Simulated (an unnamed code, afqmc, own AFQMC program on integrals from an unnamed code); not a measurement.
How long does CCSD(T) take for AlGeH4?

AlGeH4 has 6 atoms, and is taken here with a charge of +1 and with spin multiplicity 3, which need not be its ground state. A run at the CCSD(T)/def2-QZVPP level (279 basis functions) finished in 18 s in the unnamed code, on one NVIDIA H100 GPU and 1 thread of an AMD EPYC 7R13 (Zen 3).

Neighbour distances: Al–Ge 2.66 Å, Ge–H 1.73 Å, Al–H 1.58 to 1.76 Å. Single points, computed with the unnamed code.

Method            Basis                       Energy (hartree)  Correlation energy (hartree)  Wall time  Hardware                                           Notes
PBE               cc-pVDZ (65 functions)      −2320.91613       –                             9.0 s      1 thread, Arm Neoverse V1                          unrestricted
revPBE            cc-pVDZ (65 functions)      −2321.17164       –                             10 s       1 thread, Arm Neoverse V1                          unrestricted
B97M-V            cc-pVDZ (65 functions)      −2320.92968       –                             53 s       1 thread, Arm Neoverse V1                          unrestricted
r²SCAN            cc-pVDZ (65 functions)      −2321.33543       –                             16 s       1 thread, Arm Neoverse V1                          unrestricted; also forces
HF                cc-pVDZ (65 functions)      −2319.19175       –                             2.0 s      1 thread, Arm Neoverse V1                          unrestricted
B3LYP             cc-pVDZ (65 functions)      −2321.44575       –                             8.0 s      1 thread, Arm Neoverse V1                          unrestricted
PBE0              cc-pVDZ (65 functions)      −2320.99324       –                             8.0 s      1 thread, Arm Neoverse V1                          unrestricted; also forces
ωB97M-V           cc-pVDZ (65 functions)      −2321.22176       –                             18 s       1 thread, Arm Neoverse V1                          unrestricted; also forces
B2PLYP            cc-pVDZ (65 functions)      −2320.82583       –                             4.8 s      1 thread, Arm Neoverse V1                          19 frozen orbitals; unrestricted
MP2               cc-pVDZ (65 functions)      −2319.33937       −0.15037                      2.7 s      1 thread, Arm Neoverse V1                          14 frozen orbitals; restricted open-shell; density fitting
RPA@PBE           cc-pVDZ (65 functions)      −2319.48099       −0.33803                      17 s       1 thread, Arm Neoverse V1                          19 frozen orbitals; unrestricted
SC-NEVPT2(10,10)  cc-pVDZ (65 functions)      −2319.33256       –                             25 s       1 thread, Arm Neoverse V1                          frozen core; restricted open-shell
CCSD(T)           cc-pVDZ (65 functions)      −2319.36947       −0.17772                      15 s       1 thread, Arm Neoverse V1                          19 frozen orbitals; unrestricted; also forces
CCSD(T)           def2-QZVPP (279 functions)  −2319.50101       −0.21397                      18 s       1 × NVIDIA H100 + 1 thread, AMD EPYC 7R13 (Zen 3)  19 frozen orbitals; unrestricted
CCSDT(Q)          cc-pVDZ (65 functions)      −2319.37117       −0.17942                      62 s       1 thread, Arm Neoverse V1                          19 frozen orbitals; unrestricted

No ratio to PBE/cc-pVDZ is drawn for the higher levels, because of different hardware or settings or searches for a lower state. CCSDT(Q)/cc-pVDZ lies 1.70 millihartree below CCSD(T)/cc-pVDZ.

The geometry is the same as above. Single point, run with afqmc (an in-house AFQMC program). Settings: 6-31G (48 functions); unrestricted; 10 correlated electrons; integrals made beforehand. AFQMC/HF (phaseless, with the HF trial state; statistical error 0.70 millihartree) result: energy −2318.94253 hartree.

The CCSD(T)/def2-QZVPP run was launched with:
    dft run in.yaml --threads 1 --pin off --events-out ev --progress --plain --max-ram 24576MiB --backend cuda --devices 0, --max-vram 18GiB

Times are wall-clock times, each measured once on a shared host, where other jobs can slow it. Other jobs may have used the GPU too. The unnamed code was a development build of December 2026, and later builds may differ in speed. Unless noted, its times include a search for a lower state from other starts. The results hold for the settings shown, and need not be converged.
